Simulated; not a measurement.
# The cost of calculations on GaAlSiH4

GaAlSiH4 (SMILES [AlH2-]1[SiH+][GaH]1) has 7 atoms, and is taken here as neutral and with spin multiplicity 1. A run at the r²SCAN-D4/def2-SVP level (88 basis functions) finished in 4.5 s, on 1 thread of an Arm Neoverse N1. Every run below took under ten seconds.

Neighbour distances include: Ga–Si 2.49 Å, Ga–Al 2.88 Å, Al–Si 2.43 Å, Ga–H 1.81 Å. Single points, computed with an electronic-structure code. Each one ran with 1 thread of an Arm Neoverse N1.
- r²SCAN-D4 (def2-SVP, 88 functions; no search from other starts): 4.5 s; energy −2458.61991 hartree, HOMO–LUMO gap 2.40 eV
- HF (STO-3G, 40 functions): 3.3 s; energy −2427.63626 hartree

No cost ratio is given, since the runs differ in settings.

The r²SCAN-D4/def2-SVP run was launched with `dft run input.yaml --threads 1 --pin off --max-ram 2610MiB --events-out events.jsonl --progress --plain --runs-dir runs`.

Times are wall-clock times, each measured once on a host shared with other jobs, which makes it rough. The times of the program are those of a development build of December 2026. Unless noted, its times include a search for a lower state from other starts. The results hold for the settings shown, and need not be converged.
